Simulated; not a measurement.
# C2HAlB at 2 levels of theory: results, times and hardware

C2HAlB (SMILES [CH-]=C=[B][Al]) has 5 atoms, and is taken here with a charge of −1 and with spin multiplicity 1. A run at the r²SCAN-D4/def2-SVPD level (92 basis functions) needed 1.0 s, on 1 thread of an Intel Xeon 6975P-C (Granite Rapids). Every run below took under ten seconds.

Neighbour distances: Al–B 1.97 Å, C–C 1.26 Å, B–C 1.44 Å, C–H 1.08 Å. Single points, computed with an electronic-structure code. Hardware for each run: 1 thread of an Intel Xeon 6975P-C (Granite Rapids).
- r²SCAN-D4 (def2-SVPD, 92 functions; no search from other starts): 1.0 s; energy −343.71047 hartree
- HF (STO-3G, 25 functions): 0.12 s; energy −338.29492 hartree

No cost ratio is given, since the runs differ in settings.

The r²SCAN-D4/def2-SVPD run was launched with `dft run input.yaml --threads 1 --pin off --max-ram 2610MiB --events-out events.jsonl --progress --plain --runs-dir runs`.

Each time is the wall time of a single run on a shared host, where other jobs can slow it. The program was a development build of December 2026, and later builds may differ in speed. Unless noted, its times include a search for a lower state from other starts. The results hold for the settings shown, and need not be converged.
